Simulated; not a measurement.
Timings for AlGeSiH4: HF and r²SCAN

AlGeSiH4 (SMILES [SiH2][AlH][GeH]) has 7 atoms, and is taken here as neutral and with spin multiplicity 2. A run at the r²SCAN-D4/def2-SVP level (88 basis functions) finished in 3.6 s, on 2 threads of an Arm Neoverse V2. Every run below took under ten seconds.

Neighbour distances include: Al–Ge 2.39 Å, Al–Si 2.43 Å, Ge–H 1.66 Å, Si–H 1.49 Å. Single points, run with an electronic-structure code. Settings: unrestricted. Each one ran with 2 threads of an Arm Neoverse V2.

Method     Basis                    Energy (hartree)  Wall time  Notes
r²SCAN-D4  def2-SVP (88 functions)  −2610.73668       3.6 s      no search from other starts
HF         STO-3G (40 functions)    −2578.54271       1.2 s

No ratio is drawn from the two times, since the runs differ in settings. ⟨S²⟩ of the unrestricted determinant reaches 1.02, against 0.75 for a pure spin state.

The r²SCAN-D4/def2-SVP run was launched with:
    dft run input.yaml --threads 2 --pin off --max-ram 4350MiB --events-out events.jsonl --progress --plain --runs-dir runs

Times are wall-clock times, each measured once on a host shared with other jobs, which makes it rough. The program was a development build of December 2026, and later builds may differ in speed. Unless noted, its times include a search for a lower state from other starts. Results belong to these settings; their convergence is not shown here.
